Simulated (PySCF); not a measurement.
# The cost of calculations on C6H18Si4

C6H18Si4 (SMILES C=C[Si]1(C(C)(C)C)[SiH2][SiH2][SiH2]1) has 28 atoms, and is taken here as neutral and with spin multiplicity 1. An NMR calculation at the PBE0/pcSseg-1 level (288 basis functions) needed 3.9 min in PySCF, on 1 thread of an Arm Neoverse N1. Every run below took under five minutes.

Neighbour distances include: Si–Si 2.37 Å, Si–C 1.87 to 1.92 Å, C–C 1.34 to 1.53 Å, Si–H 1.50 Å. NMR calculations, run with PySCF 2.14.0 (with in-house routines). Settings: pcSseg-1 (288 functions); density fitting. Each one ran with 1 thread of an Arm Neoverse N1.

| Method | Mean C shielding (ppm) | Mean H shielding (ppm) | HOMO–LUMO gap (eV) | Wall time | Notes |
| --- | --- | --- | --- | --- | --- |
| PBE | 113.2 | 28.21 | 4.23 | 3.4 min |  |
| PBE0 | 118.3 | 28.36 | 6.02 | 3.9 min | also field gradients and fields on a grid |

No cost ratio is given, since the runs differ in settings.

Times are wall-clock times, each measured once on a shared host, where other jobs can slow it. Results belong to these settings; their convergence is not shown here.
